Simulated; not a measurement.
# How long does CCSD(T) take for CH3FSe?

CH3FSe (SMILES C=[SeH]F) has 6 atoms, and is taken here as neutral and with spin multiplicity 1. A run at the CCSD(T)/def2-TZVPP level (152 basis functions) finished in 1.7 min, on 1 thread of an Intel Xeon at 2.5 GHz (Skylake/Cascade Lake). Every run below took under five minutes.

Neighbour distances: Se–F 2.02 Å, C–Se 1.74 Å, Se–H 1.46 Å, C–H 1.08 Å. Single points, run with an electronic-structure code. Each run used 1 thread of an Intel Xeon at 2.5 GHz (Skylake/Cascade Lake).
- r²SCAN-D4 (def2-SVP, 75 functions; no search from other starts): 2.9 s; energy −2540.73730 hartree
- HF (STO-3G, 31 functions): 0.55 s; energy −2510.48095 hartree

No cost ratio is given, since the runs differ in settings.

Another geometry was used too. Neighbour distances: Se–F 1.89 Å, C–Se 1.76 Å, Se–H 1.48 Å, C–H 1.09 Å. Single point, computed with an electronic-structure code. Settings: def2-TZVPP (152 functions). CCSD(T) (11 frozen orbitals) took 1.7 min on 1 thread of an Intel Xeon at 2.5 GHz (Skylake/Cascade Lake). Result: energy −2539.61455 hartree, correlation energy −0.76784 hartree.

The CCSD(T)/def2-TZVPP run was launched with `dft run input.yaml --threads 1 --pin off --max-ram 2610MiB --events-out events.jsonl --progress --plain --runs-dir runs`.

Each time is the wall time of a single run on a shared host, where other jobs can slow it. The times of the program are those of a development build of December 2026. Unless noted, its times include a search for a lower state from other starts. Results belong to these settings; their convergence is not shown here.
